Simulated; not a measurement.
# C4H2BrFS: results and run times by method

C4H2BrFS (SMILES Fc1cscc1Br) has 9 atoms, and is taken here as neutral and with spin multiplicity 1. A run at the CCSD(T)/def2-SVP level (130 basis functions) needed 51 s, on 2 threads of an Intel Xeon at 2.7 GHz. Every run below took under a minute.

Neighbour distances include: C–Br 1.89 Å, C–S 1.73 Å, C–F 1.33 Å, C–C 1.37 to 1.43 Å. Single points, computed with an electronic-structure code. Each one ran with 2 threads of an Intel Xeon at 2.7 GHz.
- MP2 (def2-TZVPP, 273 functions; 19 frozen orbitals): 23 s; energy −3223.41673 hartree, correlation energy −1.32199 hartree
- CCSD(T) (def2-SVP, 130 functions; 19 frozen orbitals): 51 s; energy −3222.46792 hartree, correlation energy −1.12748 hartree

No ratio is drawn from the two times, since the runs differ in settings.

Another geometry was used too. Neighbour distances include: C–Br 1.89 Å, C–S 1.72 Å, C–F 1.33 Å, C–C 1.36 to 1.42 Å. Single point, run with an electronic-structure code. Settings: def2-SVP (130 functions); no search from other starts. r²SCAN-D4 took 3.6 s on 2 threads of an Intel Xeon at 2.7 GHz. Result: energy −3225.00549 hartree.

The CCSD(T)/def2-SVP run was launched with `dft run input.yaml --threads 2 --pin off --max-ram 4350MiB --events-out events.jsonl --progress --plain --runs-dir runs`.

Times are wall-clock times, each measured once on a host shared with other jobs, which makes it rough. The times of the program are those of a development build of December 2026. Unless noted, its times include a search for a lower state from other starts. The results hold for the settings shown, and need not be converged.
